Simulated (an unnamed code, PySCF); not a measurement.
# What r²SCAN and CCSD(T) cost for C4H7FO2Si

C4H7FO2Si (SMILES C#C[Si](F)(OC)OC) has 15 atoms, and is taken here as neutral and with spin multiplicity 1. A run at the CCSD(T)/def2-SVP level (151 basis functions) took 46 s in the unnamed code, on 4 threads of an Arm Neoverse V1.

Neighbour distances include: Si–F 1.61 Å, Si–O 1.63 to 1.64 Å, Si–C 1.82 Å, C–O 1.41 Å. Single points, run with the unnamed code. Each one ran with 4 threads of an Arm Neoverse V1.

| Method | Basis | Energy (hartree) | Correlation energy (hartree) | Wall time | Notes |
| --- | --- | --- | --- | --- | --- |
| MP2 | def2-TZVPP (357 functions) | −695.41425 | −1.47495 | 11 s | 12 frozen orbitals |
| CCSD(T) | def2-SVP (151 functions) | −694.58628 | −1.25570 | 46 s | 12 frozen orbitals |

No cost ratio is given, since the runs differ in settings.

Another geometry was used too. Neighbour distances include: Si–F 1.62 Å, Si–O 1.60 to 1.61 Å, Si–C 1.84 Å, C–O 1.40 Å. NMR calculation with field gradients and fields on a grid, run with PySCF 2.14.0 (with in-house routines). Settings: pcSseg-1 (178 functions); density fitting; PBE0. Result: mean C shielding 115.2 ppm, mean H shielding 28.11 ppm, HOMO–LUMO gap 8.47 eV.

Another geometry was used too. Neighbour distances include: Si–F 1.62 Å, Si–O 1.60 Å, Si–C 1.85 Å, C–O 1.40 Å. Single point, run with the unnamed code. Settings: def2-SVP (151 functions); no search from other starts. r²SCAN-D4 took 2.1 s on 4 threads of an Arm Neoverse V1. Result: energy −695.85082 hartree.

The CCSD(T)/def2-SVP run was launched with `dft run input.yaml --threads 4 --pin off --max-ram 7830MiB --events-out events.jsonl --progress --plain --runs-dir runs`.

Each time is the wall time of a single run on a shared host, where other jobs can slow it. The times of the unnamed code are those of a development build of December 2026. Unless noted, its times include a search for a lower state from other starts. Results belong to these settings; their convergence is not shown here.
